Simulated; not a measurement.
# The cost of calculations on C2H6InN

C2H6InN has 10 atoms, and is taken here with a charge of −1 and with spin multiplicity 2. A run at the ωB97/def2-mTZVPP level (128 basis functions) finished in 3.5 s, on 4 threads of an Intel Xeon 6975P-C (Granite Rapids). Every run below took under ten seconds.

Neighbour distances include: In–N 2.03 Å, C–N 1.25 Å, C–C 1.50 Å, In–H 1.71 Å. Single point with forces, run with an electronic-structure code. Settings: def2-mTZVPP (128 functions); unrestricted; core potential. ωB97 took 3.5 s on 4 threads of an Intel Xeon 6975P-C (Granite Rapids). Result: energy −324.69847 hartree.

Another geometry was used too. Neighbour distances include: In–N 2.35 Å, C–N 1.23 Å, C–C 1.51 Å, In–H 1.49 to 1.82 Å. The geometry need not be a minimum. Single point with forces, computed with an electronic-structure code. Settings: def2-TZVPD (221 functions); unrestricted; core potential. BLYP took 3.4 s on 4 threads of an Intel Xeon 6975P-C (Granite Rapids). Result: energy −324.57918 hartree.

The ωB97/def2-mTZVPP run was launched with `dft run in.yaml --threads 4 --pin off --events-out ev --progress --plain --max-ram 10444MiB`.

Times are wall-clock times, each measured once on a shared host, where other jobs can slow it. The program was a development build of December 2026, and later builds may differ in speed. Unless noted, its times include a search for a lower state from other starts. Results belong to these settings; their convergence is not shown here.
